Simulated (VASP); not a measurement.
# Timings for La2MnAlO6: PBEsol and PBE0

The system is a supercell of composition La2MnAlO6 with a charge of +1 per cell. A run at the PBE0 level (10 atoms, 2×2×2 shifted k mesh) needed 5.2 min in VASP, with 4 MPI ranks on an Intel Xeon Platinum 8488C (Sapphire Rapids). Every run below took under ten minutes.

Cell: 10 atoms, edges of 7.544, 3.772 and 3.772 Å, angles of 90°, 10.73 Å³ per atom. Single points with forces, stress and populations, run with VASP 6.6.1. Settings: plane waves to 520 eV with PAW (Al, La, Mn_pv, O); a 2×2×2 shifted k mesh; spin-polarised.
- PBEsol: 71 s with 1 MPI rank on an Intel Xeon; largest force 1.900 eV/Å, net moment 3.00 μB
- PBE0 (PRECFOCK = Fast): 5.2 min with 4 MPI ranks on an Intel Xeon Platinum 8488C (Sapphire Rapids); largest force 2.122 eV/Å, net moment 3.00 μB

No cost ratio is given, since the runs differ in hardware and settings. The forces show that the atoms are well away from equilibrium. The time of PBE0 includes a first step with PBE, which took 25 s. A busy host probably lengthened the run of PBE0.

Each step of the PBE0 run was launched with `mpirun -np 4 vasp_std > vasp.out`.

Each time is the wall time of a single run on a host shared with other jobs, which makes it rough. The 2×2×2 mesh is coarse, and a denser one would cost more. The results hold for the settings shown, and need not be converged.
